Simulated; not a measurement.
# What HF and r²SCAN cost for C2H3GaMg

C2H3GaMg has 7 atoms, and is taken here as neutral and with spin multiplicity 1. A run at the r²SCAN-D4/def2-SVP level (93 basis functions) finished in 4.2 s, on 2 threads of an Intel Xeon at 2.5 GHz (Skylake/Cascade Lake).

Neighbour distances: Mg–Ga 2.64 Å, Ga–C 2.15 Å, C–C 1.33 Å, C–H 1.09 to 1.11 Å. Single points, computed with an electronic-structure code. Each run used 2 threads of an Intel Xeon at 2.5 GHz (Skylake/Cascade Lake).
- r²SCAN-D4 (def2-SVP, 93 functions; no search from other starts): 4.2 s; energy −2202.41714 hartree, HOMO–LUMO gap 1.82 eV
- HF (STO-3G, 40 functions): 4.5 s; energy −2174.39088 hartree

No ratio is drawn from the two times, since the runs differ in settings.

The r²SCAN-D4/def2-SVP run was launched with `dft run input.yaml --threads 2 --pin off --max-ram 4350MiB --events-out events.jsonl --progress --plain --runs-dir runs`.

Times are wall-clock times, each measured once on a shared host, where other jobs can slow it. The program was a development build of December 2026, and later builds may differ in speed. Unless noted, its times include a search for a lower state from other starts. The results hold for the settings shown, and need not be converged.
